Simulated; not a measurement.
Timings for LiAlGeNH7: HF and r²SCAN

LiAlGeNH7 has 11 atoms, and is taken here as neutral and with spin multiplicity 1. A run at the r²SCAN-D4/def2-SVP level (108 basis functions) finished in 2.2 s, on 2 threads of an Arm Neoverse V1.

Neighbour distances include: Ge–N 2.06 Å, Al–N 1.94 Å, Li–Al 2.79 Å, Ge–H 1.67 Å. Single points, computed with an electronic-structure code. Each one ran with 2 threads of an Arm Neoverse V1.

Method     Basis                     Energy (hartree)  Wall time  Notes
r²SCAN-D4  def2-SVP (108 functions)  −2385.48641       2.2 s      no search from other starts
HF         STO-3G (44 functions)     −2355.93014       0.22 s

No cost ratio is given, since the runs differ in settings.

The r²SCAN-D4/def2-SVP run was launched with:
    dft run input.yaml --threads 2 --pin off --max-ram 4350MiB --events-out events.jsonl --progress --plain --runs-dir runs

Each time is the wall time of a single run on a host shared with other jobs, which makes it rough. The program was a development build of December 2026, and later builds may differ in speed. Unless noted, its times include a search for a lower state from other starts. The results hold for the settings shown, and need not be converged.
